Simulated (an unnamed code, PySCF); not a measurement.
# What PBE0 cost for C3H6Cl2

C3H6Cl2 (SMILES CC([Cl+])CCl) has 11 atoms, and is taken here with a charge of +1 and with spin multiplicity 2. A run at the PBE0/def2-TZVPD level (257 basis functions) needed 60 s in the unnamed code, on 2 threads of an Arm Neoverse V2.

Neighbour distances: C–Cl 1.72 to 1.73 Å, C–C 1.50 to 1.68 Å, C–H 1.10 Å. Single point with fields on a grid, run with PySCF 2.14.0 (with in-house routines). Settings: ma-def2-TZVP (223 functions); unrestricted; density fitting; ωB97X-D3(BJ). Result: energy −1038.09835 hartree.

Another geometry was used too. Neighbour distances: C–Cl 1.81 to 1.83 Å, C–C 1.52 to 1.53 Å, C–H 1.11 Å. Single point, run with the unnamed code. Settings: def2-TZVPD (257 functions); unrestricted. PBE0 took 60 s on 2 threads of an Arm Neoverse V2. Result: energy −1037.57309 hartree.

The PBE0/def2-TZVPD run was launched with `dft run input.yaml --threads 2 --pin off --max-ram 4350MiB --events-out events.jsonl --progress --plain --runs-dir runs`.

Times are wall-clock times, each measured once on a shared host, where other jobs can slow it. The unnamed code was a development build of December 2026, and later builds may differ in speed. Unless noted, its times include a search for a lower state from other starts. The results hold for the settings shown, and need not be converged.
